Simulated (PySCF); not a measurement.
# How long does B3LYP take for C10H20?

C10H20 (SMILES CC(C)(C)C1CCCCC1) has 30 atoms, and is taken here as neutral and with spin multiplicity 1. A run at the B3LYP/def2-SVP level (240 basis functions) took 21 s in PySCF, on 1 thread of an Arm Neoverse V2. Every run below took under a minute.

Neighbour distances: C–C 1.52 to 1.55 Å, C–H 1.09 to 1.10 Å. NMR calculation with field gradients, run with PySCF 2.14.0 (with in-house routines). Settings: 6-31G* (180 functions); density fitting. ωB97X-D took 43 s on 1 thread of an Arm Neoverse V2. Result: mean C shielding 165.9 ppm, mean H shielding 31.19 ppm, HOMO–LUMO gap 14.05 eV.

The geometry is the same as above. Single point, run with PySCF 2.14.0 (with in-house routines). Settings: def2-SVP (240 functions); density fitting. B3LYP took 21 s on 1 thread of an Arm Neoverse V2. Result: energy −392.84229 hartree, HOMO–LUMO gap 9.15 eV, dipole 0.03 D.

Times are wall-clock times, each measured once on a host shared with other jobs, which makes it rough. Results belong to these settings; their convergence is not shown here.
